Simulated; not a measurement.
# What PBE and RPA@PBE cost for Ga5Sb4H16

Ga5Sb4H16 has 25 atoms, and is taken here with a charge of −1 and with spin multiplicity 1. A run at the RPA@PBE/def2-TZVP level (536 basis functions) needed 11 s, on one NVIDIA H100 GPU and 2 threads of an AMD EPYC 7R13 (Zen 3), building on an earlier run. Every run below took under a minute.

Neighbour distances: Ga–Sb 2.66 to 2.70 Å, Sb–H 1.71 Å, Ga–H 1.57 Å. Single points, run with an electronic-structure code. Settings: def2-TZVP (536 functions); no search from other starts; core potential; started from an earlier run. Each run used one NVIDIA H100 GPU and 2 threads of an AMD EPYC 7R13 (Zen 3).

| Method | Energy (hartree) | Correlation energy (hartree) | HOMO–LUMO gap (eV) | Wall time | Notes |
| --- | --- | --- | --- | --- | --- |
| PBE-D4 | −10593.63593 | – | 3.70 | 4.7 s | density fitting; also forces |
| r²SCAN-D4 | −10595.44528 | – | 4.03 | 5.0 s | density fitting |
| PBE0-D4 | −10593.90266 | – | 5.29 | 4.1 s | density fitting |
| ωB97M-V | −10594.37407 | – | 8.77 | 12 s | density fitting |
| MP2 | −10585.37341 | −2.62853 | – | 9.0 s | 61 frozen orbitals |
| RPA@PBE | −10586.43456 | −3.92311 | – | 11 s | 61 frozen orbitals |

No ratio to PBE-D4 is drawn for the higher levels, since the runs differ in settings.

The RPA@PBE run was launched with `dft run in.yaml --threads 2 --pin off --events-out ev --progress --plain --max-ram 22528MiB --backend cuda --devices 0, --max-vram 18GiB`.

Each time is the wall time of a single run on a shared host, where other jobs can slow it. Other jobs may have used the GPU too. The program was a development build of December 2026, and later builds may differ in speed. Results belong to these settings; their convergence is not shown here.
